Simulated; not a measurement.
# The cost of calculations on InH5O4

InH5O4 (SMILES [OH][In-]([OH])([OH])[OH2+]) has 10 atoms, and is taken here as neutral and with spin multiplicity 3, which need not be its ground state. A run at the PBE0/def2-SVPD level (164 basis functions) needed 29 s, on 2 threads of an Arm Neoverse V2.

Neighbour distances: In–O 1.99 to 2.32 Å, O–H 0.96 to 0.99 Å. Single point, run with an electronic-structure code. Settings: def2-SVPD (164 functions); unrestricted; core potential. PBE0 took 29 s on 2 threads of an Arm Neoverse V2. Result: energy −493.38981 hartree.

Another geometry was used too. Neighbour distances: In–O 1.94 to 2.33 Å, O–H 0.95 to 0.97 Å. Single point, computed with an electronic-structure code. Settings: def2-SVP (107 functions); unrestricted; no search from other starts; core potential. r²SCAN-D4 took 8.1 s on 2 threads of an Arm Neoverse V2. Result: energy −493.58477 hartree.

The PBE0/def2-SVPD run was launched with `dft run input.yaml --threads 2 --pin off --max-ram 5220MiB --events-out events.jsonl --progress --plain --runs-dir runs`.

Times are wall-clock times, each measured once on a shared host, where other jobs can slow it. The program was a development build of December 2026, and later builds may differ in speed. Unless noted, its times include a search for a lower state from other starts. The results hold for the settings shown, and need not be converged.
